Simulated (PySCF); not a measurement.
C2F3N (Acetonitrile, trifluoro-)

```yaml
atoms:
  - { symbol: N, position_ang: [0.6083, -1.6494, -1.2869] }
  - { symbol: C, position_ang: [0.2859, -0.7763, -0.6051] }
  - { symbol: C, position_ang: [-0.1287, 0.3491, 0.2725] }
  - { symbol: F, position_ang: [-1.4492, 0.4273, 0.3156] }
  - { symbol: F, position_ang: [0.3304, 0.1600, 1.4994] }
  - { symbol: F, position_ang: [0.3533, 1.4892, -0.1956] }
```

Geometry: PBE0-D3(BJ)/def2-SVP.

Computed with PySCF, PBE0/def2-SVP, functional B3LYP.

> Predict the electron density and electron localisation function between the atoms.

C–N (1.15 Å): ρ at the midpoint is about 3.5 e/Å³; the ELF peaks at about 0.85 between the atoms: a short, multiple covalent bond.
C–F (1.32 Å): ρ is about 2.5 e/Å³ halfway; the ELF peaks at about 0.85 between the atoms (a polar covalent bond).
C–C (1.49 Å): ρ is about 1.8 e/Å³ halfway; the ELF peaks at about 1 between the atoms, as expected for a shared electron pair.

[The picture that belongs here is missing.]

Computed electron density and electron localisation function on the plane of atoms C2, C3 and F6, in this order. Grey discs cover the atomic cores in the ELF map. 

Cost: the B3LYP/pcSseg-2 NMR shielding run behind this (6 atoms in its input) took 28 s (wall time) on one thread (processor not recorded).
